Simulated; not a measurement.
# Timings for AlSi3H2: HF and r²SCAN

AlSi3H2 (SMILES [AlH2][Si]1=[Si]=[Si]1) has 6 atoms, and is taken here as neutral and with spin multiplicity 2. A run at the r²SCAN-D4/def2-SVP level (82 basis functions) finished in 3.6 s, on 1 thread of an Intel Xeon 6975P-C (Granite Rapids). Every run below took under ten seconds.

Neighbour distances: Si–Si 2.27 to 2.52 Å, Al–Si 2.38 Å, Al–H 1.60 Å. Single points, run with an electronic-structure code. Settings: unrestricted. Hardware for each run: 1 thread of an Intel Xeon 6975P-C (Granite Rapids).

| Method | Basis | Energy (hartree) | Wall time | Notes |
| --- | --- | --- | --- | --- |
| r²SCAN-D4 | def2-SVP (82 functions) | −1111.53614 | 3.6 s | no search from other starts |
| HF | STO-3G (38 functions) | −1096.76621 | 1.5 s |  |

No cost ratio is given, since the runs differ in settings. ⟨S²⟩ of the unrestricted determinant reaches 1.40, against 0.75 for a pure spin state.

The r²SCAN-D4/def2-SVP run was launched with `dft run input.yaml --threads 1 --pin off --max-ram 2610MiB --events-out events.jsonl --progress --plain --runs-dir runs`.

Each time is the wall time of a single run on a host shared with other jobs, which makes it rough. The program was a development build of December 2026, and later builds may differ in speed. Unless noted, its times include a search for a lower state from other starts. Results belong to these settings; their convergence is not shown here.
